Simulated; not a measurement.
The cost of calculations on NaInO2

The system is a crystal of composition NaInO2. A run at the HSE06 level (4 atoms, 6×6×4 k mesh) finished in 39 s, on 4 threads of an Arm Neoverse V2.

Cell: 4 atoms, space group P-4m2, edges of 3.520, 3.520 and 5.133 Å, angles of 90°, 15.89 Å³ per atom. Single points with forces, stress and bands on a path, computed with an electronic-structure code. Settings: no spin polarisation. Each one ran with 4 threads of an Arm Neoverse V2.

Method  Basis        k mesh  Gap (eV)  Pressure (GPa)  Largest force (eV/Å)  Wall time  Notes
PBE     PAW, 420 eV  8×8×6   1.42      2.0             0.250                 2.3 s      also fields on a grid
r²SCAN  PAW, 500 eV  8×8×6   1.82      −1.5            0.000                 5.0 s
HSE06   PAW, 420 eV  6×6×4   2.84      −1.8            0.161                 39 s       also fields on a grid

No ratio to PBE is drawn for r²SCAN or HSE06, since the runs differ in settings.

The HSE06 run was launched with:
    dft run input.yaml --threads 4 --pin off --max-ram 3686MiB --backend cpu --events-out ev --progress --plain --runs-dir out

Each time is the wall time of a single run on a host shared with other jobs, which makes it rough. The times of the program are those of a development build of December 2026. Gaps are read on the k mesh, which can miss the band edges. Results belong to these settings; their convergence is not shown here.
